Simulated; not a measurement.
# C4H5: results and run times by method

C4H5 has 9 atoms, and is taken here with a charge of +1 and with spin multiplicity 1. A run at the CCSD(T)/def2-TZVPP level (194 basis functions) took 20 s, on 4 threads of an Arm Neoverse V2, building on an earlier run.

Neighbour distances: C–C 1.40 to 1.74 Å, C–H 1.10 to 1.11 Å. Single points, run with an electronic-structure code. Settings: no search from other starts; started from an earlier run. Hardware for each run: 4 threads of an Arm Neoverse V2.

| Method | Basis | Energy (hartree) | Correlation energy (hartree) | HOMO–LUMO gap (eV) | Wall time | Notes |
| --- | --- | --- | --- | --- | --- | --- |
| PBE-D4 | def2-TZVP (154 functions) | −154.90525 | – | 5.52 | 0.90 s | also forces |
| r²SCAN-D4 | def2-TZVP (154 functions) | −155.01263 | – | 5.99 | 1.4 s |  |
| B3LYP-D4 | def2-TZVP (154 functions) | −155.11831 | – | 7.35 | 1.0 s |  |
| PBE0-D4 | def2-TZVP (154 functions) | −154.92251 | – | 7.83 | 1.1 s |  |
| r²SCAN0-D4 | def2-TZVP (154 functions) | −154.99657 | – | 8.11 | 1.6 s |  |
| CCSD(T) | def2-TZVPP (194 functions) | −154.76239 | −0.67009 | – | 20 s | 4 frozen orbitals |

No ratio to PBE-D4/def2-TZVP is drawn for the higher levels, since the runs differ in settings.

The CCSD(T)/def2-TZVPP run was launched with `dft run in.yaml --threads 4 --pin off --events-out ev --progress --plain --max-ram 3916MiB`.

Times are wall-clock times, each measured once on a shared host, where other jobs can slow it. The times of the program are those of a development build of December 2026. The results hold for the settings shown, and need not be converged.
